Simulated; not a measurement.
# Hf32CO63: results and run times by method

The system is a supercell of composition Hf32CO63 with a charge of −1 per cell. A run at the HSE06 level (96 atoms, 1×1×1 shifted k mesh) took 1.8 min, on one NVIDIA H100 GPU and 11 threads of an AMD EPYC 7R13 (Zen 3). Every run below took under five minutes.

Cell: 96 atoms, edges of 10.192, 10.353 and 10.541 Å, angles of 90°, 99.6° and 90°, 11.42 Å³ per atom. Single points with forces, populations and analysis of states, computed with an electronic-structure code. Settings: a 1×1×1 shifted k mesh; spin-polarised; symmetry off.

| Method | Basis | Gap (eV) | Largest force (eV/Å) | Net moment (μB) | Wall time | Hardware |
| --- | --- | --- | --- | --- | --- | --- |
| PBE | PAW, 420 eV | 0.66 | 0.122 | 1.00 | 19 s | 1 × NVIDIA H100 + 4 threads, AMD EPYC 7R13 (Zen 3) |
| r²SCAN | PAW, 500 eV | 1.22 | 0.203 | 1.00 | 22 s | 1 × NVIDIA H100 + 4 threads, AMD EPYC 7R13 (Zen 3) |
| HSE06 | PAW, 420 eV | 1.99 | 0.309 | 1.00 | 1.8 min | 1 × NVIDIA H100 + 11 threads, AMD EPYC 7R13 (Zen 3) |
| PBE0 | PAW, 420 eV | 2.76 | 0.308 | 1.00 | 3.3 min | 1 × NVIDIA H100 + 4 threads, AMD EPYC 7R13 (Zen 3) |

No ratio to PBE is drawn for r²SCAN, HSE06 or PBE0, because of different hardware or settings or searches for a lower state. The gap is 1.33 eV wider with HSE06 than with PBE.

The HSE06 run was launched with `dft run in.yaml --threads 11 --pin off --max-ram 102600MiB --runs-dir r --events-out ev --progress --plain --backend cuda --devices 0, --max-vram 75GiB`.

Each time is the wall time of a single run on a host shared with other jobs, which makes it rough. Other jobs may have used the GPU too. The program was a development build of December 2026, and later builds may differ in speed. With spin, its times can include a search for a lower state. Gaps lie between the cell's highest filled and lowest empty level on the k mesh. The results hold for the settings shown, and need not be converged.
